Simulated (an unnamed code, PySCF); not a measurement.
# C3H7F3Si: results and run times by method

C3H7F3Si (SMILES C[SiH2]CC(F)(F)F) has 14 atoms, and is taken here as neutral and with spin multiplicity 1. A run at the MP2/def2-TZVPP level (326 basis functions) finished in 6.9 s in the unnamed code, on 4 threads of an Arm Neoverse V1.

Neighbour distances include: Si–C 1.88 to 1.90 Å, C–F 1.34 Å, C–C 1.50 Å, Si–H 1.49 Å. NMR calculations, run with PySCF 2.14.0 (with in-house routines). Settings: density fitting. Hardware for each run: 1 thread of an Arm Neoverse N1.
- PBE (pcSseg-2, 357 functions): mean C shielding 126.4 ppm, mean H shielding 29.40 ppm, HOMO–LUMO gap 7.59 eV
- PBE0 (pcSseg-1, 161 functions; also field gradients): mean C shielding 135.4 ppm, mean H shielding 29.55 ppm, HOMO–LUMO gap 10.37 eV

Another geometry was used too. Neighbour distances include: Si–C 1.88 to 1.92 Å, C–F 1.36 Å, C–C 1.51 Å, Si–H 1.50 to 1.51 Å. Single points, run with the unnamed code. Hardware for each run: 4 threads of an Arm Neoverse V1.
- MP2 (def2-TZVPP, 326 functions; 11 frozen orbitals): 6.9 s; energy −706.52941 hartree, correlation energy −1.38105 hartree
- CCSD(T) (def2-SVP, 137 functions; 11 frozen orbitals): 25 s; energy −705.69474 hartree, correlation energy −1.15366 hartree

No ratio is drawn from the two times, since the runs differ in settings.

Another geometry was used too. Neighbour distances include: Si–C 1.89 to 1.92 Å, C–F 1.35 Å, C–C 1.49 Å, Si–H 1.46 Å. Single point, run with the unnamed code. Settings: def2-SVP (137 functions); no search from other starts. r²SCAN-D4 took 1.9 s on 4 threads of an Arm Neoverse V1. Result: energy −706.95073 hartree.

The MP2/def2-TZVPP run was launched with `dft run input.yaml --threads 4 --pin off --max-ram 7830MiB --events-out events.jsonl --progress --plain --runs-dir runs`.

Each time is the wall time of a single run on a shared host, where other jobs can slow it. The times of the unnamed code are those of a development build of December 2026. Unless noted, its times include a search for a lower state from other starts. Results belong to these settings; their convergence is not shown here.
